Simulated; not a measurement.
What PBE and CCSDT(Q) cost for GeN2H

GeN2H has 4 atoms, and is taken here with a charge of +1 and with spin multiplicity 1. A run at the CCSDT(Q)/cc-pVDZ level (60 basis functions) finished in 19 s, on 1 thread of an Arm Neoverse V1. Every run below took under a minute.

Neighbour distances: Ge–N 2.06 Å, N–N 1.10 Å, Ge–H 1.59 Å. Single points, computed with an electronic-structure code. Settings: cc-pVDZ (60 functions). Each one ran with 1 thread of an Arm Neoverse V1.

Method    Energy (hartree)  Correlation energy (hartree)  HOMO–LUMO gap (eV)  Wall time  Notes
PBE       −2186.33450       –                             2.32                0.96 s
r²SCAN    −2186.68987       –                             –                   2.6 s
HF        −2184.55138       –                             –                   2.2 s      unrestricted
B3LYP     −2186.81542       –                             –                   1.6 s
PBE0      −2186.37894       –                             4.34                1.6 s
ωB97M-V   −2186.63271       –                             8.58                7.0 s
PBE-QIDH  −2185.95130       –                             –                   2.4 s      16 frozen orbitals
MP2       −2184.92632       −0.37505                      –                   2.0 s      16 frozen orbitals; unrestricted; density fitting
RPA@PBE   −2185.10649       −0.59177                      –                   2.6 s      16 frozen orbitals
CCSD(T)   −2184.96135       −0.40997                      –                   1.4 s      16 frozen orbitals
BCCD(T)   −2184.96138       −0.41000                      –                   1.5 s      16 frozen orbitals
CCSDT(Q)  −2184.96376       −0.41238                      –                   19 s       16 frozen orbitals

With matching settings and hardware, RPA@PBE took about as long as r²SCAN, CCSD(T) about 0.51 times as long and CCSDT(Q) about 7.0 times as long. A ratio under one can come from fewer iterations or a quieter host. No ratio to r²SCAN is drawn for MP2, since the runs differ in settings. CCSDT(Q) lies 2.41 millihartree below CCSD(T).

The CCSDT(Q) run was launched with:
    dft run in.yaml --threads 1 --pin off --events-out ev --progress --plain --max-ram 2393MiB

Each time is the wall time of a single run on a shared host, where other jobs can slow it. The program was a development build of December 2026, and later builds may differ in speed. Unless noted, its times include a search for a lower state from other starts. The results hold for the settings shown, and need not be converged.
